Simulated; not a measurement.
# Timings for C3NaSe: HF and r²SCAN

C3NaSe has 5 atoms, and is taken here as neutral and with spin multiplicity 2. A run at the r²SCAN-D4/def2-SVP level (89 basis functions) took 3.9 s, on 2 threads of an Arm Neoverse V2. Every run below took under ten seconds.

Neighbour distances: C–Se 1.92 to 2.42 Å, Na–C 2.24 to 2.35 Å, C–C 1.40 to 1.85 Å. Single points, computed with an electronic-structure code. Settings: unrestricted. Each one ran with 2 threads of an Arm Neoverse V2.

| Method | Basis | Energy (hartree) | Wall time | Notes |
| --- | --- | --- | --- | --- |
| r²SCAN-D4 | def2-SVP (89 functions) | −2677.38234 | 3.9 s | no search from other starts |
| HF | STO-3G (42 functions) | −2645.33470 | 0.62 s |  |

No ratio is drawn from the two times, since the runs differ in settings.

The r²SCAN-D4/def2-SVP run was launched with `dft run input.yaml --threads 2 --pin off --max-ram 4350MiB --events-out events.jsonl --progress --plain --runs-dir runs`.

Each time is the wall time of a single run on a host shared with other jobs, which makes it rough. The times of the program are those of a development build of December 2026. Unless noted, its times include a search for a lower state from other starts. The results hold for the settings shown, and need not be converged.
